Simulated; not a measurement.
# Timings for Ga2AlAs3: PBE, HSE06 and more

The system is a crystal of composition Ga2AlAs3. A run at the HSE06 level (6 atoms, 6×6×6 k mesh) took 10 min, on 4 threads of an AMD EPYC 7R43 (Zen 3).

Cell: 6 atoms, space group I-4m2, edges of 8.962 Å, angles of 154.1°, 154.1° and 36.9°, 22.80 Å³ per atom. Single points with forces, stress and bands on a path, run with an electronic-structure code. Settings: no spin polarisation. Each one ran with 4 threads of an AMD EPYC 7R43 (Zen 3).
- PBE (plane waves to 420 eV with PAW; 10×10×10 mesh): 26 s; gap 0.89 eV, pressure 2.5 GPa, largest force 0.055 eV/Å
- r²SCAN (plane waves to 500 eV with PAW; 10×10×10 mesh): 38 s; gap 1.38 eV, pressure 0.0 GPa, largest force 0.004 eV/Å
- HSE06 (plane waves to 420 eV with PAW; 6×6×6 mesh): 10 min; gap 1.75 eV, pressure 0.5 GPa, largest force 0.017 eV/Å
- PBE0 (plane waves to 420 eV with PAW; 6×6×6 mesh): 10 min; gap 2.33 eV, pressure 0.3 GPa, largest force 0.007 eV/Å

No ratio to PBE is drawn for r²SCAN, HSE06 or PBE0, since the runs differ in settings.

Starting cell: 6 atoms, space group I-4m2, edges of 9.068 Å, angles of 154.1°, 154.1° and 36.9°, 23.64 Å³ per atom. Relaxation of cell and atoms, run with an electronic-structure code. Settings: plane waves to 500 eV with PAW; an 8×8×8 k mesh; no spin polarisation. r²SCAN took 67 s on 4 threads of an AMD EPYC 7R43 (Zen 3). Result: relaxed volume 22.80 Å³/atom, gap 1.38 eV.

The HSE06 run was launched with `dft run input.yaml --threads 4 --pin off --max-ram 6451MiB --backend cpu --events-out ev --progress --plain --runs-dir out`.

Times are wall-clock times, each measured once on a shared host, where other jobs can slow it. The times of the program are those of a development build of December 2026. Gaps are read on the k mesh, which can miss the band edges. The results hold for the settings shown, and need not be converged.
